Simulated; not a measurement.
# GeH3SClF2 at 2 levels of theory: results, times and hardware

GeH3SClF2 has 8 atoms, and is taken here as neutral and with spin multiplicity 1. A geometry optimisation at the B3LYP-D4/def2-SVP level (111 basis functions) took 6.5 s, on 4 threads of an AMD EPYC 9R45 (Zen 5). Every run below took under a minute.

Neighbour distances at the start: Ge–Cl 2.20 Å, Ge–F 1.72 to 1.73 Å, Ge–H 1.53 Å, S–H 1.35 to 1.38 Å. No bond of normal length joins GeHClF2 and H2S, which come within 2.46 Å. Geometry optimisation, computed with an electronic-structure code. Settings: def2-SVP (111 functions). B3LYP-D4 took 6.5 s on 4 threads of an AMD EPYC 9R45 (Zen 5). Result: energy −3136.38940 hartree, dipole 3.01 D.

Neighbour distances at the start: Ge–Cl 2.17 Å, Ge–F 1.72 to 1.75 Å, Ge–H 1.53 Å, S–H 1.36 to 1.38 Å. No bond of normal length joins GeHClF2 and H2S, which come within 2.12 Å. Geometry optimisation, computed with an electronic-structure code. Settings: def2-SVP (111 functions). BLYP-D4 took 12 s on 4 threads of an Arm Neoverse V1. Result: energy −3136.34241 hartree, dipole 1.48 D.

The B3LYP-D4 run was launched with `dft run input.yaml --threads 4 --pin off --max-ram 5120MiB --backend cpu --events-out ev --progress --plain --runs-dir out`.

Each time is the wall time of a single run on a host shared with other jobs, which makes it rough. The times of the program are those of a development build of December 2026. Unless noted, its times include a search for a lower state from other starts. Results belong to these settings; their convergence is not shown here.
